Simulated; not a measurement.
Timings for CdSb2O4: PBE and r²SCAN

The system is a crystal of composition CdSb2O4. A run at the r²SCAN level (14 atoms, 4×4×8 k mesh) needed 64 s, on 1 thread of an Intel Xeon 6975P-C (Granite Rapids). Every run below took under five minutes.

Cell: 14 atoms, space group Pbam, edges of 7.165, 10.050 and 3.394 Å, angles of 90°, 17.46 Å³ per atom. Single points, run with an electronic-structure code. Settings: a 4×4×8 k mesh; no spin polarisation. Hardware for each run: 1 thread of an Intel Xeon 6975P-C (Granite Rapids).

Method  Basis        Gap (eV)  Pressure (GPa)  Largest force (eV/Å)  Wall time  Notes
PBE     PAW, 420 eV  2.33      –               –                     48 s       started from an earlier run; also analysis of states
r²SCAN  PAW, 500 eV  2.67      −4.4            0.540                 64 s       also forces and stress

No cost ratio is given, since the runs differ in settings. The forces show that the atoms are well away from equilibrium.

The r²SCAN run was launched with:
    dft run input.yaml --threads 1 --pin off --max-ram 2560MiB --backend cpu --events-out ev --progress --plain --runs-dir out

Each time is the wall time of a single run on a host shared with other jobs, which makes it rough. The times of the program are those of a development build of December 2026. Gaps are read on the k mesh, which can miss the band edges. The results hold for the settings shown, and need not be converged.
